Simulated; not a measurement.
# Timings for LiSi2H4: HF and r²SCAN

LiSi2H4 (SMILES [Li][SiH2][SiH2+]) has 7 atoms, and is taken here with a charge of +1 and with spin multiplicity 1. A run at the r²SCAN-D4/def2-SVP level (65 basis functions) finished in 2.0 s, on 1 thread of an Arm Neoverse V1. Every run below took under ten seconds.

Neighbour distances: Si–Si 2.33 Å, Li–Si 2.60 Å, Si–H 1.47 to 1.50 Å. Single points, run with an electronic-structure code. Each one ran with 1 thread of an Arm Neoverse V1.
- r²SCAN-D4 (def2-SVP, 65 functions; no search from other starts): 2.0 s; energy −588.36375 hartree
- HF (STO-3G, 27 functions): 0.12 s; energy −580.68608 hartree

No ratio is drawn from the two times, since the runs differ in settings.

The r²SCAN-D4/def2-SVP run was launched with `dft run input.yaml --threads 1 --pin off --max-ram 2610MiB --events-out events.jsonl --progress --plain --runs-dir runs`.

Each time is the wall time of a single run on a host shared with other jobs, which makes it rough. The program was a development build of December 2026, and later builds may differ in speed. Unless noted, its times include a search for a lower state from other starts. The results hold for the settings shown, and need not be converged.
